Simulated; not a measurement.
# Timings for Si2H2OClF: PBE, PBE0 and more

Si2H2OClF (SMILES F[SiH]1O[SiH]1Cl) has 7 atoms, and is taken here as neutral and with spin multiplicity 1. A geometry optimisation at the PBE0-D4/def2-TZVP level (185 basis functions) finished in 2.6 min, on 2 threads of an Arm Neoverse V2. Every run below took under five minutes.

Neighbour distances at the start include: Si–Cl 2.10 Å, Si–Si 2.76 Å, Si–F 1.64 Å, Si–O 1.71 to 1.72 Å. Geometry optimisations, run with an electronic-structure code.
- PBE-D4 (def2-SVP, 92 functions): 18 s on 1 thread of an Intel Xeon Platinum 8259CL (Cascade Lake); energy −1214.41689 hartree, dipole 1.88 D
- PBE0-D4 (def2-TZVP, 185 functions): 2.6 min on 2 threads of an Arm Neoverse V2; energy −1215.18093 hartree, dipole 1.41 D
- r²SCAN0-D4 (def2-SVP, 92 functions): 4.2 min on 1 thread of an Intel Xeon Platinum 8259CL (Cascade Lake); energy −1214.95696 hartree, dipole 1.56 D

No ratio to PBE-D4/def2-SVP is drawn for PBE0-D4/def2-TZVP or r²SCAN0-D4/def2-SVP, because of different hardware or settings or possibly different numbers of steps.

The PBE0-D4/def2-TZVP run was launched with `dft run in.yaml --threads 2 --pin off --events-out ev --progress --plain --max-ram 4352MiB`.

Times are wall-clock times, each measured once on a host shared with other jobs, which makes it rough. The program was a development build of December 2026, and later builds may differ in speed. Unless noted, its times include a search for a lower state from other starts. Results belong to these settings; their convergence is not shown here.
